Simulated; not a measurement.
# Zr31TiO63: results and run times by method

The system is a supercell of composition Zr31TiO63. A run at the HSE06 level (95 atoms, 1×1×1 k mesh) finished in 2.2 min, on 8 threads of an AMD EPYC 9R14 (Zen 4). Every run below took under five minutes.

Cell: 95 atoms, edges of 10.241, 10.241 and 10.568 Å, angles of 90°, 11.67 Å³ per atom. Single points with forces, computed with an electronic-structure code. Settings: no spin polarisation. Each run used 8 threads of an AMD EPYC 9R14 (Zen 4).
- PBE (plane waves to 420 eV with PAW (an earlier set); 1×1×1 shifted mesh): 14 s; gap 1.21 eV, largest force 0.047 eV/Å
- r²SCAN (plane waves to 500 eV with PAW (an earlier set); 1×1×1 mesh): 13 s; gap 1.42 eV, largest force 0.089 eV/Å
- HSE06 (plane waves to 420 eV with PAW (an earlier set); 1×1×1 mesh): 2.2 min; gap 2.14 eV, largest force 0.327 eV/Å

No ratio to PBE is drawn for r²SCAN or HSE06, since the runs differ in settings.

The HSE06 run was launched with `dft run input.yaml --threads 8 --pin off --max-ram 19783MiB --backend cpu --events-out ev --progress --plain --runs-dir out`.

Each time is the wall time of a single run on a shared host, where other jobs can slow it. The times of the program are those of a development build of December 2026. Gaps lie between the cell's highest filled and lowest empty level on the k mesh. Results belong to these settings; their convergence is not shown here.
